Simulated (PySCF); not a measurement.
# What revPBE and B3LYP cost for C2N2S2Tl

C2N2S2Tl has 7 atoms, and is taken here with a charge of +1 and with spin multiplicity 1. A run at the B3LYP level (118 basis functions) needed 5.9 s in PySCF, on 2 threads of an Arm Neoverse V2, building on an earlier run.

Neighbour distances: Tl–N 2.05 Å, C–S 1.55 Å, C–N 1.23 Å. Single points with forces, computed with PySCF 2.14.0. Settings: Tl def2-SVP with ECP60, N def2-SVP, C def2-SVP, S def2-SVP (118 functions); density fitting; started from an earlier run. Each run used 2 threads of an Arm Neoverse V2.
- revPBE: 5.8 s; energy −1153.81864 hartree, HOMO–LUMO gap 1.33 eV
- B3LYP: 5.9 s; energy −1153.99333 hartree, HOMO–LUMO gap 2.58 eV

No cost ratio is given, because of a start from an earlier run.

The B3LYP run was launched with `OMP_NUM_THREADS=2 python run.py`.

Each time is the wall time of a single run on a host shared with other jobs, which makes it rough. The results hold for the settings shown, and need not be converged.
